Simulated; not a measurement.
# What PBE and CCSD(T) cost for SiH4BrCl

SiH4BrCl (SMILES Br.[SiH3]Cl) has 7 atoms, and is taken here as neutral and with spin multiplicity 1. A run at the CCSD(T)/def2-TZVPPD level (224 basis functions) needed 68 s, on 4 threads of an Arm Neoverse V2. Every run below took under five minutes.

Neighbour distances: Si–Cl 2.07 Å, Br–H 1.43 Å, Si–H 1.48 Å. No bond of normal length joins HBr and SiH3Cl, which come within 2.51 Å. Single points, computed with an electronic-structure code. Each one ran with 4 threads of an Arm Neoverse V2.

| Method | Basis | Energy (hartree) | Correlation energy (hartree) | HOMO–LUMO gap (eV) | Wall time | Notes |
| --- | --- | --- | --- | --- | --- | --- |
| PBE-D4 | def2-TZVPPD (224 functions) | −3325.58688 | – | – | 1.4 s |  |
| revPBE-D4 | def2-TZVPPD (224 functions) | −3325.96413 | – | – | 1.4 s |  |
| B97M-V | def2-TZVPPD (224 functions) | −3325.66299 | – | – | 5.5 s |  |
| r²SCAN-D4 | def2-TZVPPD (224 functions) | −3326.24442 | – | – | 3.0 s |  |
| HF | STO-3G (40 functions) | −3287.20216 | – | – | 0.10 s |  |
| HSE06-D4 | def2-TZVPPD (224 functions) | −3325.73565 | – | – | 2.4 s |  |
| PBE0-D4 | def2-TZVPPD (224 functions) | −3325.74637 | – | 8.01 | 2.1 s |  |
| ωB97M-V | def2-TZVPPD (224 functions) | −3326.11674 | – | – | 6.5 s |  |
| B2PLYP | def2-TZVPPD (224 functions) | −3325.68224 | – | – | 3.7 s | 19 frozen orbitals |
| MP2 | def2-QZVPPD (385 functions) | −3324.28385 | −0.96316 | – | 10 s | 19 frozen orbitals |
| CCSD(T) | def2-TZVPPD (224 functions) | −3323.93681 | −0.68676 | – | 68 s | 19 frozen orbitals |

With matching settings and hardware, ωB97M-V/def2-TZVPPD took about 4.7 times as long as PBE-D4/def2-TZVPPD, B2PLYP/def2-TZVPPD about 2.7 times and CCSD(T)/def2-TZVPPD about 48 times. No ratio to PBE-D4/def2-TZVPPD is drawn for MP2/def2-QZVPPD, since the runs differ in settings.

The CCSD(T)/def2-TZVPPD run was launched with `dft run in.yaml --threads 4 --pin off --events-out ev --progress --plain --max-ram 9574MiB`.

Times are wall-clock times, each measured once on a host shared with other jobs, which makes it rough. The program was a development build of December 2026, and later builds may differ in speed. Unless noted, its times include a search for a lower state from other starts. The results hold for the settings shown, and need not be converged.
